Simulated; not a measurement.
# The cost of calculations on Ga36PN35

The system is a supercell of composition Ga36PN35 with a charge of +1 per cell. A run at the HSE06 level (72 atoms, 1×1×1 shifted k mesh) needed 77 s, on one NVIDIA H100 GPU and 4 threads of an AMD EPYC 7R13 (Zen 3), building on an earlier run.

Cell: 72 atoms, edges of 9.656, 9.656 and 10.487 Å, angles of 90°, 90° and 120°, 11.76 Å³ per atom. Single points with forces, run with an electronic-structure code. Settings: spin-polarised; total moment held. Each run used one NVIDIA H100 GPU and 4 threads of an AMD EPYC 7R13 (Zen 3).
- PBE (plane waves to 420 eV with PAW (an earlier set); 2×2×2 shifted mesh; started from an earlier run; also populations, field gradients and analysis of states): 23 s; gap 0.04 eV, largest force 0.403 eV/Å, net moment 1.00 μB
- r²SCAN (plane waves to 500 eV with PAW (an earlier set); 2×2×2 shifted mesh): 11 s; gap 0.05 eV, largest force 0.424 eV/Å, net moment 1.00 μB
- HSE06 (plane waves to 420 eV with PAW (an earlier set); 1×1×1 shifted mesh; started from an earlier run; also populations, field gradients and analysis of states): 77 s; gap 0.75 eV, largest force 0.591 eV/Å, net moment 1.00 μB

No ratio to PBE is drawn for r²SCAN or HSE06, since the runs differ in settings. At one k point in this cell, the results of HSE06 may be off.

Each time is the wall time of a single run on a host shared with other jobs, which makes it rough. Other jobs may have used the GPU too. The times of the program are those of a development build of December 2026. With spin, its times can include a search for a lower state. Gaps lie between the cell's highest filled and lowest empty level on the k mesh. The 1×1×1 mesh is coarse, and a denser one would cost more. The results hold for the settings shown, and need not be converged.
